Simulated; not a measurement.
# Ca2AsI: results and run times by method

The system is a crystal of composition Ca2AsI. A relaxation of cell and atoms at the r²SCAN+rVV10 level (4 atoms, 6×6×4 k mesh) took 3.0 min, on 2 threads of an Intel Xeon at 2.5 GHz (Skylake/Cascade Lake). Every run below took under five minutes.

Starting cell: 4 atoms, space group P-6m2, edges of 5.230, 5.230 and 5.973 Å, angles of 90°, 90° and 120°, 35.37 Å³ per atom. Relaxation of cell and atoms, run with an electronic-structure code. Further output: fields on a grid. Settings: plane waves to 500 eV with PAW; a 6×6×4 k mesh; no spin polarisation. r²SCAN+rVV10 took 3.0 min on 2 threads of an Intel Xeon at 2.5 GHz (Skylake/Cascade Lake). Result: relaxed volume 36.04 Å³/atom, gap 1.48 eV.

Starting cell: 4 atoms, space group P3m1, edges of 4.450, 4.450 and 7.274 Å, angles of 90°, 90° and 120°, 31.18 Å³ per atom. Relaxation of cell and atoms, run with an electronic-structure code. Settings: plane waves to 420 eV with PAW; a 6×6×4 k mesh; no spin polarisation. PBEsol took 3.5 min on 2 threads of an Intel Xeon at 2.5 GHz (Skylake/Cascade Lake). Result: relaxed volume 35.37 Å³/atom, gap 1.09 eV.

The r²SCAN+rVV10 run was launched with `dft run input.yaml --threads 2 --pin off --max-ram 2211MiB --backend cpu --events-out ev --progress --plain --runs-dir out`.

Each time is the wall time of a single run on a host shared with other jobs, which makes it rough. The times of the program are those of a development build of December 2026. Gaps are read on the k mesh, which can miss the band edges. The results hold for the settings shown, and need not be converged.
